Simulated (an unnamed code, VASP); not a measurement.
# BeRu2Ge: results and run times by method

The system is a crystal of composition BeRu2Ge. A relaxation of cell and atoms at the r²SCAN level (4 atoms, 14×14×14 k mesh) needed 50 s in the unnamed code, on 1 thread of an Intel Xeon 6975P-C (Granite Rapids).

Starting cell: 4 atoms, space group Fm-3m, edges of 4.125 Å, angles of 60°, 12.41 Å³ per atom. Relaxation of cell and atoms, computed with the unnamed code. Settings: plane waves to 500 eV with PAW; a 14×14×14 k mesh; no spin polarisation. r²SCAN took 50 s on 1 thread of an Intel Xeon 6975P-C (Granite Rapids). Result: relaxed volume 12.15 Å³/atom, no gap.

The cell is the same as at the start above. Single point, run with VASP 6.6.1. Settings: plane waves to 600 eV with PAW (Be, Ge_d, Ru_pv); a 6×6×6 k mesh; no spin polarisation. PBE result: no gap, pressure 0.1 GPa.

The r²SCAN run was launched with `dft run input.yaml --threads 1 --pin off --max-ram 2560MiB --backend cpu --events-out ev --progress --plain --runs-dir out`.

Each time is the wall time of a single run on a shared host, where other jobs can slow it. The times of the unnamed code are those of a development build of December 2026. Results belong to these settings; their convergence is not shown here.
